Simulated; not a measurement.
# How long does r²SCAN take for Ta2MoRe?

The system is a crystal of composition Ta2MoRe. A relaxation of cell and atoms at the r²SCAN level (4 atoms, 12×12×12 k mesh) finished in 72 s, on 1 thread of an Arm Neoverse V2. Every run below took under five minutes.

Starting cell: 4 atoms, space group Fm-3m, edges of 4.534 Å, angles of 60°, 16.47 Å³ per atom. Relaxations of cell and atoms, run with an electronic-structure code. Settings: a 12×12×12 k mesh; no spin polarisation.

| Method | Basis | Relaxed volume (Å³/atom) | Gap (eV) | Wall time | Hardware |
| --- | --- | --- | --- | --- | --- |
| PBE | PAW, 420 eV | 16.62 | none | 24 s | 1 thread, AMD EPYC 7R43 (Zen 3) |
| r²SCAN | PAW, 500 eV | 16.40 | none | 72 s | 1 thread, Arm Neoverse V2 |

No ratio is drawn from the two times, since the runs differ in hardware and settings.

The r²SCAN run was launched with `dft run input.yaml --threads 1 --pin off --max-ram 2560MiB --backend cpu --events-out ev --progress --plain --runs-dir out`.

Times are wall-clock times, each measured once on a shared host, where other jobs can slow it. The program was a development build of December 2026, and later builds may differ in speed. The results hold for the settings shown, and need not be converged.
